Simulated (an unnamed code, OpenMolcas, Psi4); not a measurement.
# How long does CCSD(T) take for CF3?

CF3 has 4 atoms, and is taken here with a charge of +2 and with spin multiplicity 2. A run at the CCSD(T)/def2-SVPD level (89 basis functions) needed 2.1 min in the unnamed code, on 1 thread of an Arm Neoverse V1.

Neighbour distances: C–F 1.23 Å. Single points, run with the unnamed code. Settings: unrestricted.

| Method | Basis | Energy (hartree) | Correlation energy (hartree) | Wall time | Hardware | Notes |
| --- | --- | --- | --- | --- | --- | --- |
| BLYP | def2-SVPD (89 functions) | −336.07607 | – | 9.3 s | 1 thread, Arm Neoverse V1 |  |
| PBE | def2-SVPD (89 functions) | −335.78520 | – | 9.3 s | 1 thread, Arm Neoverse V1 |  |
| r²SCAN | def2-SVPD (89 functions) | −335.93541 | – | 18 s | 1 thread, Arm Neoverse V1 |  |
| HF | def2-SVPD (89 functions) | −334.61845 | – | 12 s | 1 thread, Arm Neoverse V1 |  |
| B3LYP | def2-SVPD (89 functions) | −336.05999 | – | 8.7 s | 1 thread, Arm Neoverse V1 |  |
| PBE0 | def2-SVPD (89 functions) | −335.74028 | – | 8.7 s | 1 thread, Arm Neoverse V1 |  |
| ωB97M-V | def2-SVPD (89 functions) | −335.97572 | – | 75 s | 1 thread, Arm Neoverse V1 |  |
| PBE-QIDH | def2-SVPD (89 functions) | −335.58227 | – | 14 s | 1 thread, Arm Neoverse V1 | 4 frozen orbitals |
| MP2 | def2-SVPD (89 functions) | −335.26305 | −0.64461 | 13 s | 1 thread, Arm Neoverse V1 | 4 frozen orbitals |
| RPA@PBE | def2-SVPD (89 functions) | −335.60607 | −1.09150 | 16 s | 1 thread, Arm Neoverse V1 | 4 frozen orbitals |
| CCSD(T) | def2-SVPD (89 functions) | −335.32318 | −0.70473 | 2.1 min | 1 thread, Arm Neoverse V1 | 4 frozen orbitals |
| CCSDT | STO-3G (20 functions) | −330.55237 | −0.19074 | 3.9 s | 1 thread, Arm Neoverse V2 | 4 frozen orbitals |
| CCSDT(Q) | STO-3G (20 functions) | −330.55269 | −0.19106 | 5.4 s | 1 thread, Arm Neoverse V2 | 4 frozen orbitals |

No ratio to PBE/def2-SVPD is drawn for the higher levels, because of different hardware or settings or searches for a lower state. ⟨S²⟩ of the unrestricted determinant reaches 1.05, against 0.75 for a pure spin state. MP2/def2-SVPD gives 91 % of the correlation energy of CCSD(T)/def2-SVPD. The T1 diagnostic reaches 0.096, so coupled cluster is less dependable here than usual.

The geometry is the same as above. Single points, run with Psi4 1.11. Settings: def2-SVPD (89 functions); unrestricted.

| Method | Energy (hartree) | Correlation energy (hartree) | Notes |
| --- | --- | --- | --- |
| PBE | −335.78520 | – |  |
| r²SCAN | −335.93541 | – |  |
| HF | −334.57234 | – | also forces |
| ωB97M-V | −335.97572 | – |  |
| DSD-PBEP86 | −335.50962 | – | 4 frozen orbitals; density fitting for correlation |
| MP2 | −335.30392 | −0.73158 | 4 frozen orbitals |
| MP3 | −335.28011 | −0.70777 | 4 frozen orbitals |
| CCSD | −335.29551 | −0.72317 | 4 frozen orbitals |

No ratio to PBE is drawn for the higher levels, since the runs differ in hardware or settings. MP2 gives 101 % of the correlation energy of CCSD.

The geometry is the same as above. Single points, computed with OpenMolcas 26.06. Settings: def2-SVPD (89 functions); unrestricted. Each run used 1 thread of an Arm Neoverse V2.

| Method | Energy (hartree) |
| --- | --- |
| PBE | −335.78520 |
| r²SCAN | −335.93540 |
| HF | −334.57234 |
| PBE0 | −335.74028 |

The CCSD(T)/def2-SVPD run was launched with `dft run molecule.yaml --threads 1 --pin off --max-ram 3480MiB --events-out events.jsonl --progress --plain --runs-dir runs`.

Times are wall-clock times, each measured once on a host shared with other jobs, which makes it rough. The unnamed code was a development build of December 2026, and later builds may differ in speed. Unless noted, its times include a search for a lower state from other starts. Results belong to these settings; their convergence is not shown here.
